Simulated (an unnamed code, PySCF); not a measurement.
C5H11ClSi at 4 levels of theory: results, times and hardware

C5H11ClSi (SMILES [SiH3]C1CCC(Cl)C1) has 18 atoms, and is taken here as neutral and with spin multiplicity 1. A run at the CCSD(T)/def2-SVP level (161 basis functions) took 68 s in the unnamed code, on 2 threads of an Arm Neoverse V2.

Neighbour distances include: C–Cl 1.83 Å, Si–C 1.89 Å, C–C 1.53 to 1.56 Å, Si–H 1.49 Å. Single points, run with the unnamed code. Each one ran with 2 threads of an Arm Neoverse V2.

Method   Basis                       Energy (hartree)  Correlation energy (hartree)  Wall time  Notes
MP2      def2-TZVPP (393 functions)  −945.44247        −1.17571                      20 s       15 frozen orbitals
CCSD(T)  def2-SVP (161 functions)    −944.85753        −1.06043                      68 s       15 frozen orbitals

No ratio is drawn from the two times, since the runs differ in settings.

Another geometry was used too. Neighbour distances include: C–Cl 1.79 Å, Si–C 1.90 Å, C–C 1.53 to 1.54 Å, Si–H 1.46 Å. NMR calculation with field gradients, run with PySCF 2.14.0 (with in-house routines). Settings: pcSseg-1 (188 functions); density fitting; PBE0. Result: mean C shielding 144.8 ppm, mean H shielding 29.15 ppm, HOMO–LUMO gap 8.49 eV.

Another geometry was used too. Neighbour distances include: C–Cl 1.78 Å, Si–C 1.91 Å, C–C 1.52 to 1.55 Å, Si–H 1.46 Å. Single point, run with the unnamed code. Settings: def2-SVP (161 functions); no search from other starts. r²SCAN-D4 took 4.2 s on 2 threads of an Arm Neoverse V2. Result: energy −946.28786 hartree, HOMO–LUMO gap 7.02 eV.

The CCSD(T)/def2-SVP run was launched with:
    dft run input.yaml --threads 2 --pin off --max-ram 5220MiB --events-out events.jsonl --progress --plain --runs-dir runs

Times are wall-clock times, each measured once on a shared host, where other jobs can slow it. The times of the unnamed code are those of a development build of December 2026. Unless noted, its times include a search for a lower state from other starts. Results belong to these settings; their convergence is not shown here.
